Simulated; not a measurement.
# Timings for C2HInLiO: HF and r²SCAN

C2HInLiO has 6 atoms, and is taken here as neutral and with spin multiplicity 2. A run at the r²SCAN-D4/def2-SVP level (82 basis functions) finished in 11 s, on 1 thread of an Intel Xeon at 2.5 GHz (Skylake/Cascade Lake). Every run below took under a minute.

Neighbour distances include: In–O 2.38 Å, In–C 2.36 to 2.66 Å, C–O 1.40 Å, C–C 1.31 Å. Single points, run with an electronic-structure code. Settings: unrestricted. Each run used 1 thread of an Intel Xeon at 2.5 GHz (Skylake/Cascade Lake).
- r²SCAN-D4 (def2-SVP, 82 functions; no search from other starts; core potential): 11 s; energy −349.48520 hartree
- HF (STO-3G, 48 functions): 29 s; energy −5839.31946 hartree

No ratio is drawn from the two times, since the runs differ in settings. ⟨S²⟩ of the unrestricted determinant reaches 1.03, against 0.75 for a pure spin state. A busy host probably lengthened the run of HF/STO-3G.

The r²SCAN-D4/def2-SVP run was launched with `dft run input.yaml --threads 1 --pin off --max-ram 2610MiB --events-out events.jsonl --progress --plain --runs-dir runs`.

Each time is the wall time of a single run on a shared host, where other jobs can slow it. The program was a development build of December 2026, and later builds may differ in speed. Unless noted, its times include a search for a lower state from other starts. Results belong to these settings; their convergence is not shown here.
